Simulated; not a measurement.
# What PBE and PBE0 cost for Rb2KBiF6

The system is a crystal of composition Rb2KBiF6. A run at the PBE0 level (10 atoms, 4×4×4 k mesh) finished in 31 s, on 4 threads of an AMD EPYC 9R45 (Zen 5). Every run below took under a minute.

Starting cell: 10 atoms, space group Fm-3m, edges of 6.625 Å, angles of 60°, 20.56 Å³ per atom. Relaxations of cell and atoms, computed with an electronic-structure code. Settings: no spin polarisation.

| Method | Basis | k mesh | Relaxed volume (Å³/atom) | Gap (eV) | Wall time | Hardware |
| --- | --- | --- | --- | --- | --- | --- |
| PBE | PAW, 420 eV | 4×4×4 | 22.22 | 4.79 | 25 s | 1 thread, Arm Neoverse V1 |
| r²SCAN | PAW (an earlier set), 500 eV | 6×6×6 | 21.38 | 5.29 | 12 s | 4 threads, AMD EPYC 9R45 (Zen 5) |

No ratio is drawn from the two times, since the runs differ in hardware and settings.

Another cell: 10 atoms, space group Fm-3m, edges of 6.712 Å, angles of 60°, 21.38 Å³ per atom. Single point with forces, stress, DOS, Bader charges, populations and fields on a grid, run with an electronic-structure code. Settings: plane waves to 420 eV with PAW (an earlier set); a 4×4×4 k mesh; no spin polarisation. PBE0 took 31 s on 4 threads of an AMD EPYC 9R45 (Zen 5). Result: gap 6.90 eV, pressure 0.6 GPa, largest force 0.108 eV/Å.

The PBE0 run was launched with `dft run input.yaml --threads 4 --pin off --max-ram 10240MiB --backend cpu --events-out ev --progress --plain --runs-dir out`.

Each time is the wall time of a single run on a host shared with other jobs, which makes it rough. The times of the program are those of a development build of December 2026. Gaps are read on the k mesh, which can miss the band edges. The results hold for the settings shown, and need not be converged.
